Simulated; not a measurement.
# The cost of calculations on Si48AsH19

The system is a slab of composition Si48AsH19. A run at the HSE06-D3(BJ) level (68 atoms, 1×1×1 k mesh) needed 47 s, on one NVIDIA H100 GPU and 4 threads of an AMD EPYC 7R13 (Zen 3). Every run below took under a minute.

Cell: 68 atoms, edges of 10.862, 10.862 and 23.428 Å, angles of 90°. Single points, run with an electronic-structure code. Settings: a 1×1×1 k mesh; no spin polarisation. Each run used one NVIDIA H100 GPU and 4 threads of an AMD EPYC 7R13 (Zen 3).
- PBE-D3(BJ) (plane waves to 420 eV with PAW; also forces): 3.1 s; gap 0.57 eV, largest force 0.312 eV/Å
- r²SCAN+rVV10 (plane waves to 500 eV with PAW; also forces): 28 s; gap 0.66 eV, largest force 0.462 eV/Å
- HSE06-D3(BJ) (plane waves to 420 eV with PAW): 47 s; gap 1.03 eV

No ratio to PBE-D3(BJ) is drawn for r²SCAN+rVV10 or HSE06-D3(BJ), since the runs differ in settings. From PBE-D3(BJ) to HSE06-D3(BJ) the gap goes from 0.57 to 1.03 eV.

Each time is the wall time of a single run on a shared host, where other jobs can slow it. Other jobs may have used the GPU too. The program was a development build of December 2026, and later builds may differ in speed. Gaps lie between the cell's highest filled and lowest empty level on the k mesh. Results belong to these settings; their convergence is not shown here.
